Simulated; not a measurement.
Timings for C4H7BO2Se: r²SCAN and PBE0

C4H7BO2Se (SMILES OB(O)C1=CC[Se]C1) has 15 atoms, and is taken here as neutral and with spin multiplicity 3, which need not be its ground state. A run at the PBE0/def2-SVPD level (243 basis functions) took 18 s, on 4 threads of an Arm Neoverse V1. Every run below took under a minute.

Neighbour distances include: C–Se 1.98 to 1.99 Å, B–O 1.37 Å, C–C 1.35 to 1.51 Å, B–C 1.57 Å. Single point, run with an electronic-structure code. Settings: def2-SVPD (243 functions); unrestricted. PBE0 took 18 s on 4 threads of an Arm Neoverse V1. Result: energy −2732.28366 hartree.

Another geometry was used too. Neighbour distances include: C–Se 1.97 Å, B–O 1.36 Å, C–C 1.33 to 1.50 Å, B–C 1.57 Å. Single point, computed with an electronic-structure code. Settings: def2-SVP (165 functions); unrestricted; no search from other starts. r²SCAN-D4 took 6.0 s on 4 threads of an Arm Neoverse V1. Result: energy −2732.72715 hartree.

The PBE0/def2-SVPD run was launched with:
    dft run input.yaml --threads 4 --pin off --max-ram 7830MiB --events-out events.jsonl --progress --plain --runs-dir runs

Each time is the wall time of a single run on a shared host, where other jobs can slow it. The times of the program are those of a development build of December 2026. Unless noted, its times include a search for a lower state from other starts. Results belong to these settings; their convergence is not shown here.
